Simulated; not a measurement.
# Timings for C4H8F2Se: HF and r²SCAN

C4H8F2Se (SMILES CC(F)[Se]C(C)F) has 15 atoms, and is taken here as neutral and with spin multiplicity 1. A run at the r²SCAN-D4/def2-SVP level (156 basis functions) took 1.4 s, on 4 threads of an Intel Xeon Platinum 8375C (Ice Lake). Every run below took under ten seconds.

Neighbour distances: C–Se 1.99 to 2.00 Å, C–F 1.36 to 1.37 Å, C–C 1.51 Å, C–H 1.09 to 1.10 Å. Single points, computed with an electronic-structure code. Each one ran with 4 threads of an Intel Xeon Platinum 8375C (Ice Lake).

| Method | Basis | Energy (hartree) | Wall time | Notes |
| --- | --- | --- | --- | --- |
| r²SCAN-D4 | def2-SVP (156 functions) | −2757.71758 | 1.4 s | no search from other starts |
| HF | STO-3G (56 functions) | −2723.91554 | 0.24 s |  |

No cost ratio is given, since the runs differ in settings.

The r²SCAN-D4/def2-SVP run was launched with `dft run input.yaml --threads 4 --pin off --max-ram 7830MiB --events-out events.jsonl --progress --plain --runs-dir runs`.

Each time is the wall time of a single run on a host shared with other jobs, which makes it rough. The times of the program are those of a development build of December 2026. Unless noted, its times include a search for a lower state from other starts. Results belong to these settings; their convergence is not shown here.
